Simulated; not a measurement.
The cost of calculations on CH7NSiZn

CH7NSiZn (SMILES C[SiH2][NH][ZnH]) has 11 atoms, and is taken here as neutral and with spin multiplicity 1. A run at the CCSD(T)/def2-TZVPP level (266 basis functions) needed 1.8 min, on 4 threads of an Intel Xeon Platinum 8488C (Sapphire Rapids). Every run below took under five minutes.

Neighbour distances include: Zn–N 1.82 Å, Si–N 1.71 Å, Si–C 1.87 Å, Zn–H 1.52 Å. Single points, computed with an electronic-structure code. Each one ran with 4 threads of an Intel Xeon Platinum 8488C (Sapphire Rapids).

Method     Basis                       Energy (hartree)  Correlation energy (hartree)  HOMO–LUMO gap (eV)  Dipole (D)  Wall time  Notes
BLYP-D4    def2-TZVPP (266 functions)  −2166.09190       –                             4.43                –           1.6 s
revPBE-D4  def2-TZVPP (266 functions)  −2165.85145       –                             4.54                –           2.0 s
B97M-V     def2-TZVPP (266 functions)  −2165.60646       –                             4.87                –           6.5 s
r²SCAN-D4  def2-TZVPP (266 functions)  −2165.94677       –                             5.17                0.90        3.4 s      also forces
BHLYP-D4   def2-TZVPP (266 functions)  −2165.95047       –                             8.34                –           3.0 s
HSE06-D4   def2-TZVPP (266 functions)  −2165.54330       –                             5.76                –           4.5 s
PBE0-D4    def2-TZVPP (266 functions)  −2165.55795       –                             6.52                –           2.9 s
PBE-QIDH   def2-TZVPP (266 functions)  −2165.21017       –                             –                   –           6.5 s      16 frozen orbitals
MP2        def2-QZVPP (494 functions)  −2164.37555       −1.10934                      –                   –           24 s       16 frozen orbitals
RPA@PBE    def2-TZVPP (266 functions)  −2164.68748       −1.55309                      –                   –           4.9 s      16 frozen orbitals
CCSD(T)    def2-TZVPP (266 functions)  −2164.27525       −1.06497                      –                   –           1.8 min    16 frozen orbitals

With matching settings and hardware, PBE-QIDH/def2-TZVPP took about 4.0 times as long as BLYP-D4/def2-TZVPP, RPA@PBE/def2-TZVPP about 3.0 times and CCSD(T)/def2-TZVPP about 66 times. No ratio to BLYP-D4/def2-TZVPP is drawn for r²SCAN-D4/def2-TZVPP or MP2/def2-QZVPP, since the runs differ in settings.

The CCSD(T)/def2-TZVPP run was launched with:
    dft run in.yaml --threads 4 --pin off --events-out ev --progress --plain --max-ram 10444MiB

Times are wall-clock times, each measured once on a host shared with other jobs, which makes it rough. The program was a development build of December 2026, and later builds may differ in speed. Unless noted, its times include a search for a lower state from other starts. The results hold for the settings shown, and need not be converged.
